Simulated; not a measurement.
What PBE and PBE0 cost for TiSiH4Cl3F

TiSiH4Cl3F has 10 atoms, and is taken here as neutral and with spin multiplicity 1. A geometry optimisation at the PBE0-D4/def2-SVP level (137 basis functions) finished in 32 s, on 4 threads of an Arm Neoverse V2.

Neighbour distances at the start: Ti–Cl 2.17 to 2.31 Å, Ti–F 1.71 Å, Si–H 1.48 to 1.49 Å. No bond of normal length joins TiCl3F and SiH4, which come within 2.48 Å. Geometry optimisation, computed with an electronic-structure code. Settings: def2-SVP (137 functions). PBE0-D4 took 32 s on 4 threads of an Arm Neoverse V2. Result: energy −2620.47874 hartree, dipole 0.04 D.

Neighbour distances at the start: Ti–Cl 2.17 to 2.19 Å, Ti–F 1.79 Å, Si–H 1.48 to 1.51 Å. No bond of normal length joins TiCl3F and SiH4, which come within 2.13 Å. Geometry optimisation, computed with an electronic-structure code. Settings: def2-SVP (137 functions). PBE-D4 took 21 s on 4 threads of an Arm Neoverse V1. Result: energy −2620.33905 hartree, dipole 0.18 D.

The PBE0-D4 run was launched with:
    dft run input.yaml --threads 4 --pin off --max-ram 5120MiB --backend cpu --events-out ev --progress --plain --runs-dir out

Each time is the wall time of a single run on a host shared with other jobs, which makes it rough. The times of the program are those of a development build of December 2026. Unless noted, its times include a search for a lower state from other starts. The results hold for the settings shown, and need not be converged.
